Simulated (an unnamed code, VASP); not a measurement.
# Ir at 2 levels of theory: results, times and hardware

The system is a periodic cell of composition Ir. A run at the r²SCAN level (64 atoms, 1×1×1 k mesh) finished in 4.9 min in VASP, with 8 MPI ranks on an Intel Xeon 6975P-C (Granite Rapids).

Cell: 64 atoms, space group Fm-3m, edges of 10.836 Å, angles of 60°, 14.06 Å³ per atom. Single point, run with the unnamed code. Settings: plane waves to 500 eV with PAW; a 3×3×3 k mesh; no spin polarisation; PBEsol. Result: no gap.

Another cell: 64 atoms, space group P1, edges of 10.836 Å, angles of 60°, 14.06 Å³ per atom. Single point with forces and stress, computed with VASP 6.6.1. Settings: plane waves to 340 eV with PAW (Ir); a 1×1×1 k mesh; no spin polarisation; symmetry off. r²SCAN took 4.9 min with 8 MPI ranks on an Intel Xeon 6975P-C (Granite Rapids). Result: no gap, pressure −3.1 GPa, largest force 2.965 eV/Å.

The forces show that the atoms are well away from equilibrium.

The r²SCAN run was launched with `mpirun -np 8 vasp_std > vasp.out`.

Each time is the wall time of a single run on a shared host, where other jobs can slow it. The unnamed code was a development build of December 2026. The 1×1×1 mesh is coarse, and a denser one would cost more. The results hold for the settings shown, and need not be converged.
